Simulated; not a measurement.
# How long does r²SCAN take for HfRu34?

The system is a supercell of composition HfRu34. A run at the r²SCAN level (35 atoms, 2×2×2 k mesh) finished in 7.6 s, on one NVIDIA H100 GPU and 2 threads of an AMD EPYC 7R13 (Zen 3). Every run below took under ten seconds.

Cell: 35 atoms, edges of 8.168, 8.168 and 8.574 Å, angles of 90°, 90° and 120°, 14.15 Å³ per atom. Single points with forces, computed with an electronic-structure code. Settings: a 2×2×2 k mesh; no spin polarisation. Hardware for each run: one NVIDIA H100 GPU and 2 threads of an AMD EPYC 7R13 (Zen 3).
- LDA (plane waves to 420 eV with PAW (an earlier set)): 4.6 s; no gap, largest force 0.199 eV/Å
- PBEsol (plane waves to 420 eV with PAW (an earlier set)): 5.2 s; no gap, largest force 0.131 eV/Å
- r²SCAN (plane waves to 500 eV with PAW (an earlier set)): 7.6 s; no gap, largest force 0.112 eV/Å

No ratio to LDA is drawn for r²SCAN, since the runs differ in settings.

Each time is the wall time of a single run on a host shared with other jobs, which makes it rough. Other jobs may have used the GPU too. The times of the program are those of a development build of December 2026. Results belong to these settings; their convergence is not shown here.
